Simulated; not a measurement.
Timings for C2H7BOS: PBE, BHLYP and more

C2H7BOS (SMILES BC(C)(O)S) has 12 atoms, and is taken here as neutral and with spin multiplicity 1. A geometry optimisation at the BHLYP/6-31G* level (93 basis functions) took 48 s, on 2 threads of an Intel Xeon Platinum 8488C (Sapphire Rapids).

Neighbour distances at the start include: C–S 1.83 Å, C–O 1.41 Å, C–C 1.52 Å, B–C 1.54 Å. Geometry optimisations, computed with an electronic-structure code.

Method  Basis                     Energy (hartree)  Dipole (D)  Wall time  Hardware                                                Notes
PBE-D4  def2-SVP (109 functions)  −578.02783        2.32        22 s       4 threads, Arm Neoverse V1
BHLYP   6-31G* (93 functions)     −578.54337        3.48        48 s       2 threads, Intel Xeon Platinum 8488C (Sapphire Rapids)
PBE0    STO-3G (36 functions)     −571.66348        1.85        2.5 min    1 thread, Intel Xeon at 2.5 GHz (Skylake/Cascade Lake)  no search from other starts

No ratio to PBE-D4/def2-SVP is drawn for BHLYP/6-31G* or PBE0/STO-3G, since the runs differ in hardware and settings. A busy host probably lengthened the run of PBE0/STO-3G.

The BHLYP/6-31G* run was launched with:
    dft run input.yaml --threads 2 --pin off --max-ram 3072MiB --backend cpu --events-out ev --progress --plain --runs-dir out

Each time is the wall time of a single run on a host shared with other jobs, which makes it rough. The program was a development build of December 2026, and later builds may differ in speed. Unless noted, its times include a search for a lower state from other starts. The results hold for the settings shown, and need not be converged.
